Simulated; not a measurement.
# Timings for C16H21B: r²SCAN, B2PLYP and more

C16H21B (SMILES Cc1ccc(B2C3CC4CC(C3)CC2C4)cc1) has 38 atoms, and is taken here as neutral and with spin multiplicity 1. A run at the B2PLYP/def2-TZVP level (653 basis functions) needed 49 s, on 8 threads of an AMD EPYC 7R43 (Zen 3). Every run below took under a minute.

Neighbour distances: C–C 1.40 to 1.55 Å, B–C 1.56 to 1.59 Å, C–H 1.10 to 1.11 Å. Single points, computed with an electronic-structure code. Settings: def2-TZVP (653 functions).

| Method | Energy (hartree) | Wall time | Hardware | Notes |
| --- | --- | --- | --- | --- |
| PBE0-D4 | −646.71020 | 12 s | 8 threads, Intel Xeon 6975P-C (Granite Rapids) |  |
| B2PLYP | −646.83408 | 49 s | 8 threads, AMD EPYC 7R43 (Zen 3) | 17 frozen orbitals; no search from other starts |

No cost ratio is given, since the runs differ in hardware and settings.

Another geometry was used too. Neighbour distances: C–C 1.38 to 1.54 Å, B–C 1.55 to 1.58 Å, C–H 1.08 to 1.10 Å. Single point, computed with an electronic-structure code. Settings: def2-SVP (343 functions); no search from other starts. r²SCAN-D4 took 3.3 s on 8 threads of an Intel Xeon 6975P-C (Granite Rapids). Result: energy −646.39257 hartree, HOMO–LUMO gap 4.12 eV.

The B2PLYP/def2-TZVP run was launched with `dft run input.yaml --threads 8 --pin off --max-ram 27840MiB --events-out events.jsonl --progress --plain --runs-dir runs`.

Times are wall-clock times, each measured once on a host shared with other jobs, which makes it rough. The times of the program are those of a development build of December 2026. Unless noted, its times include a search for a lower state from other starts. Results belong to these settings; their convergence is not shown here.
